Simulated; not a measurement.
# How long does CCSD(T) take for BSiH3F2?

BSiH3F2 has 7 atoms, and is taken here as neutral and with spin multiplicity 1. A run at the CCSD(T)/def2-TZVPP level (177 basis functions) took 13 s, on 2 threads of an AMD EPYC 9R45 (Zen 5).

Neighbour distances include: Si–F 1.59 Å, B–Si 1.92 Å, B–F 1.34 Å, Si–H 1.48 to 1.67 Å. Single points, run with an electronic-structure code. Settings: def2-TZVPP (177 functions). Each one ran with 2 threads of an AMD EPYC 9R45 (Zen 5).

| Method | Energy (hartree) | Correlation energy (hartree) | HOMO–LUMO gap (eV) | Wall time | Notes |
| --- | --- | --- | --- | --- | --- |
| PBE-D4 | −515.61768 | – | – | 0.65 s |  |
| r²SCAN-D4 | −515.87281 | – | – | 1.1 s |  |
| B3LYP-D4 | −516.03291 | – | – | 0.95 s |  |
| PBE0-D4 | −515.64911 | – | 6.29 | 0.75 s |  |
| ωB97M-V | −515.90910 | – | – | 2.4 s |  |
| CCSD(T) | −515.18087 | −0.78066 | – | 13 s | 8 frozen orbitals |

On like hardware and at like settings, ωB97M-V took about 2.1 times as long as r²SCAN-D4, and CCSD(T) about 11 times. No ratio to r²SCAN-D4 is drawn for B3LYP-D4 or PBE0-D4, because of a very short run.

The CCSD(T) run was launched with `dft run in.yaml --threads 2 --pin off --events-out ev --progress --plain --max-ram 4352MiB`.

Times are wall-clock times, each measured once on a shared host, where other jobs can slow it. The program was a development build of December 2026, and later builds may differ in speed. Unless noted, its times include a search for a lower state from other starts. The results hold for the settings shown, and need not be converged.
